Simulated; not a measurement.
# What HF and r²SCAN cost for GeSiH2Br2

GeSiH2Br2 (SMILES [GeH2]=[Si](Br)Br) has 6 atoms, and is taken here as neutral and with spin multiplicity 1. A run at the r²SCAN-D4/def2-SVP level (124 basis functions) needed 2.9 s, on 2 threads of an Arm Neoverse V1. Every run below took under ten seconds.

Neighbour distances: Si–Br 2.24 Å, Ge–Si 2.41 Å, Ge–H 1.62 to 1.71 Å. Single points, computed with an electronic-structure code. Hardware for each run: 2 threads of an Arm Neoverse V1.
- r²SCAN-D4 (def2-SVP, 124 functions; no search from other starts): 2.9 s; energy −7515.02997 hartree
- HF (STO-3G, 65 functions): 0.58 s; energy −7427.83565 hartree

No ratio is drawn from the two times, since the runs differ in settings.

The r²SCAN-D4/def2-SVP run was launched with `dft run input.yaml --threads 2 --pin off --max-ram 4350MiB --events-out events.jsonl --progress --plain --runs-dir runs`.

Times are wall-clock times, each measured once on a host shared with other jobs, which makes it rough. The program was a development build of December 2026, and later builds may differ in speed. Unless noted, its times include a search for a lower state from other starts. Results belong to these settings; their convergence is not shown here.
